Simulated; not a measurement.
# The cost of calculations on C2H18N6Ni

C2H18N6Ni has 27 atoms, and is taken here with a charge of +3 and with spin multiplicity 4, which need not be its ground state. A run at the PBE0-D4/def2-TZVP level (401 basis functions) took 4.5 min, on 4 threads of an Arm Neoverse V1. Every run below took under five minutes.

Neighbour distances include: Ni–N 2.06 to 2.16 Å, C–N 1.17 Å, C–C 1.45 Å, N–H 1.03 Å. Single points, computed with an electronic-structure code. Settings: def2-TZVP (401 functions); unrestricted; no search from other starts. Each run used 4 threads of an Arm Neoverse V1.

| Method | Energy (hartree) | Wall time | Notes |
| --- | --- | --- | --- |
| PBE-D4 | −1922.34463 | 50 s | started from an earlier run |
| r²SCAN-D4 | −1922.84680 | 1.9 min | started from an earlier run |
| PBE0-D4 | −1922.35832 | 4.5 min |  |

No ratio to PBE-D4 is drawn for r²SCAN-D4 or PBE0-D4, because of different settings or a start from an earlier run.

The PBE0-D4 run was launched with `dft run in.yaml --threads 4 --pin off --events-out ev --progress --plain --max-ram 9574MiB`.

Each time is the wall time of a single run on a host shared with other jobs, which makes it rough. The times of the program are those of a development build of December 2026. Results belong to these settings; their convergence is not shown here.
